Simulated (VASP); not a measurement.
# How long does HSE06 take for Li15Se8?

The system is a supercell of composition Li15Se8. A run at the HSE06 level (23 atoms, 1×1×1 k mesh) finished in 7.3 min in VASP, on one NVIDIA H100 GPU and 1 MPI rank on an AMD EPYC 7R13 (Zen 3).

Cell: 23 atoms, edges of 8.494 Å, angles of 60°, 18.84 Å³ per atom. Single point with forces, stress, populations and field gradients, computed with VASP 6.6.1. Settings: plane waves to 520 eV with PAW (Li_sv, Se); a 1×1×1 k mesh; spin-polarised; total moment held. HSE06 (PRECFOCK = Fast) took 7.3 min on one NVIDIA H100 GPU and 1 MPI rank on an AMD EPYC 7R13 (Zen 3). Result: largest force 0.104 eV/Å, net moment 1.00 μB.

The time of HSE06 includes a first step with PBE, which took 48 s.

Another structure of this composition, at the start: 23 atoms, edges of 8.407 Å, angles of 60°, 18.27 Å³ per atom. Relaxation of the atoms, run with VASP 6.6.1. Settings: plane waves to 650 eV with PAW (Li_sv, Se); a 4×4×4 k mesh; no spin polarisation. PBEsol took 30 min with 4 MPI ranks on an AMD EPYC 9R45 (Zen 5). Result: no gap.

Each step of the HSE06 run was launched with `mpirun -np 1 vasp_std > vasp.out`.

Times are wall-clock times, each measured once on a shared host, where other jobs can slow it. Other jobs may have used the GPU too. The 1×1×1 mesh is coarse, and a denser one would cost more. The results hold for the settings shown, and need not be converged.
